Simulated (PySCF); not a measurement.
# What B97-2 and PBE0 cost for CH9N2Si2

CH9N2Si2 (SMILES CN[SiH2][N-][SiH3]) has 14 atoms, and is taken here with a charge of −1 and with spin multiplicity 1. An NMR calculation at the PBE0/pcSseg-1 level (144 basis functions) needed 14 s in PySCF, on 1 thread of an Intel Xeon Platinum 8488C (Sapphire Rapids). Every run below took under a minute.

Neighbour distances include: Si–N 1.67 to 1.77 Å, C–N 1.43 Å, Si–H 1.49 to 1.50 Å, N–H 1.01 Å. NMR calculations, run with PySCF 2.14.0 (with in-house routines). Settings: density fitting. Each one ran with 1 thread of an Intel Xeon Platinum 8488C (Sapphire Rapids).

| Method | Basis | Mean C shielding (ppm) | Mean H shielding (ppm) | HOMO–LUMO gap (eV) | Wall time | Notes |
| --- | --- | --- | --- | --- | --- | --- |
| B97-2 | def2-TZVP (221 functions) | 153.7 | 28.11 | 6.00 | 21 s |  |
| PBE0 | pcSseg-1 (144 functions) | 151.9 | 27.95 | 6.55 | 14 s | also field gradients |

No ratio is drawn from the two times, since the runs differ in settings.

Each time is the wall time of a single run on a host shared with other jobs, which makes it rough. The results hold for the settings shown, and need not be converged.
